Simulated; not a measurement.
# Zn2Te at 11 levels of theory: results, times and hardware

Zn2Te has 3 atoms, and is taken here as neutral and with spin multiplicity 1. A run at the CCSD(T)/def2-TZVPP level (178 basis functions) needed 24 s, on 4 threads of an Arm Neoverse V1, building on an earlier run.

Neighbour distances: Zn–Te 2.55 Å. Single points, run with an electronic-structure code. Settings: no search from other starts. Each run used 4 threads of an Arm Neoverse V1.

| Method | Basis | Energy (hartree) | Correlation energy (hartree) | HOMO–LUMO gap (eV) | Wall time | Notes |
| --- | --- | --- | --- | --- | --- | --- |
| LDA | def2-TZVP (146 functions) | −3820.67370 | – | 0.95 | 0.90 s | core potential; started from an earlier run |
| PBE-D4 | def2-TZVP (146 functions) | −3826.30590 | – | 0.99 | 1.5 s | core potential; started from an earlier run |
| r²SCAN-D4 | def2-TZVP (146 functions) | −3826.90377 | – | 1.17 | 3.3 s | core potential; started from an earlier run |
| HF | STO-3G (63 functions) | −10061.65407 | – | 5.11 | 2.8 s |  |
| HSE06-D4 | def2-TZVP (146 functions) | −3826.34439 | – | 1.73 | 2.6 s | core potential; started from an earlier run |
| PBE0-D4 | def2-TZVP (146 functions) | −3826.34707 | – | 2.43 | 2.6 s | core potential; started from an earlier run |
| r²SCANh-D4 | def2-TZVP (146 functions) | −3826.85923 | – | 1.71 | 4.1 s | core potential; started from an earlier run |
| PBE-QIDH | def2-TZVP (146 functions) | −3825.61569 | – | – | 3.5 s | 22 frozen orbitals; core potential; started from an earlier run |
| MP2 | def2-TZVP (146 functions) | −3823.90297 | −1.29704 | – | 2.1 s | 22 frozen orbitals; core potential; started from an earlier run |
| RPA@PBE | def2-TZVP (146 functions) | −3824.13921 | −1.61263 | – | 3.4 s | 22 frozen orbitals; core potential; started from an earlier run |
| CCSD(T) | def2-TZVPP (178 functions) | −3823.99579 | −1.38973 | – | 24 s | 22 frozen orbitals; core potential; started from an earlier run |

No ratio to PBE-D4/def2-TZVP is drawn for the higher levels, because of different settings or a start from an earlier run.

The CCSD(T)/def2-TZVPP run was launched with `dft run in.yaml --threads 4 --pin off --events-out ev --progress --plain --max-ram 3916MiB`.

Times are wall-clock times, each measured once on a host shared with other jobs, which makes it rough. The times of the program are those of a development build of December 2026. Results belong to these settings; their convergence is not shown here.
